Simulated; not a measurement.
# Timings for Pt38: LDA and r²SCAN

The system is a slab of composition Pt38. A run at the r²SCAN level (38 atoms, 2×14×1 k mesh) took 5.8 min, on 4 threads of an AMD EPYC 9R45 (Zen 5). Every run below took under ten minutes.

Cell: 38 atoms, edges of 17.749, 2.772 and 26.326 Å, angles of 90°. Single points, run with an electronic-structure code. Settings: a 2×14×1 k mesh; no spin polarisation. Hardware for each run: 4 threads of an AMD EPYC 9R45 (Zen 5).

| Method | Basis | Gap (eV) | Wall time | Notes |
| --- | --- | --- | --- | --- |
| LDA | PAW, 420 eV | none | 2.2 min |  |
| r²SCAN | PAW, 500 eV | none | 5.8 min | also fields on a grid |

No ratio is drawn from the two times, since the runs differ in settings.

The r²SCAN run was launched with `dft run input.yaml --threads 4 --pin off --max-ram 11776MiB --backend cpu --events-out ev --progress --plain --runs-dir out`.

Times are wall-clock times, each measured once on a host shared with other jobs, which makes it rough. The program was a development build of December 2026, and later builds may differ in speed. Results belong to these settings; their convergence is not shown here.
